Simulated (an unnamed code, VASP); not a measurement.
# What r²SCAN cost for B6N6

The system is a slab of composition B6N6. A relaxation of the atoms at the r²SCAN level (12 atoms, 10×6×1 k mesh) needed 3.2 min in the unnamed code, on 4 threads of an AMD EPYC 7R43 (Zen 3).

Starting cell: 12 atoms, edges of 2.544, 4.206 and 19.140 Å, angles of 90°. Relaxation of the atoms, computed with the unnamed code. Settings: plane waves to 500 eV with PAW (an earlier set); a 10×6×1 k mesh; no spin polarisation. r²SCAN took 3.2 min on 4 threads of an AMD EPYC 7R43 (Zen 3). Result: gap 4.96 eV.

Another structure of this composition, at the start: 12 atoms, edges of 2.508, 3.982 and 24.700 Å, angles of 90°. Relaxation of the atoms, computed with VASP 6.6.1. Settings: plane waves to 520 eV with PAW (B, N); an 11×7×1 k mesh; no spin polarisation; PBE-D3(BJ). Result: no gap.

A busy host probably lengthened the run of PBE-D3(BJ).

The r²SCAN run was launched with `dft run input.yaml --threads 4 --pin off --max-ram 12288MiB --backend cpu --events-out ev --progress --plain --runs-dir out`.

Times are wall-clock times, each measured once on a host shared with other jobs, which makes it rough. The unnamed code was a development build of December 2026, and later builds may differ in speed. Gaps lie between the cell's highest filled and lowest empty level on the k mesh. The results hold for the settings shown, and need not be converged.
